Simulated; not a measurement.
# How long does r²SCAN take for C2HGeSi?

C2HGeSi (SMILES C#C[Si]#[Ge]) has 5 atoms, and is taken here as neutral and with spin multiplicity 2. A run at the r²SCAN-D4/def2-SVP level (83 basis functions) finished in 19 s, on 1 thread of an Intel Xeon 6975P-C (Granite Rapids).

Neighbour distances: Ge–Si 2.18 Å, Si–C 1.83 Å, C–C 1.21 Å, C–H 1.05 Å. Single points, computed with an electronic-structure code. Settings: unrestricted. Each one ran with 1 thread of an Intel Xeon 6975P-C (Granite Rapids).
- r²SCAN-D4 (def2-SVP, 83 functions; no search from other starts): 19 s; energy −2442.67443 hartree
- HF (STO-3G, 38 functions): 9.6 s; energy −2412.52655 hartree

No cost ratio is given, since the runs differ in settings. ⟨S²⟩ of the unrestricted determinant reaches 1.79, against 0.75 for a pure spin state.

The r²SCAN-D4/def2-SVP run was launched with `dft run input.yaml --threads 1 --pin off --max-ram 2610MiB --events-out events.jsonl --progress --plain --runs-dir runs`.

Each time is the wall time of a single run on a shared host, where other jobs can slow it. The times of the program are those of a development build of December 2026. Unless noted, its times include a search for a lower state from other starts. Results belong to these settings; their convergence is not shown here.
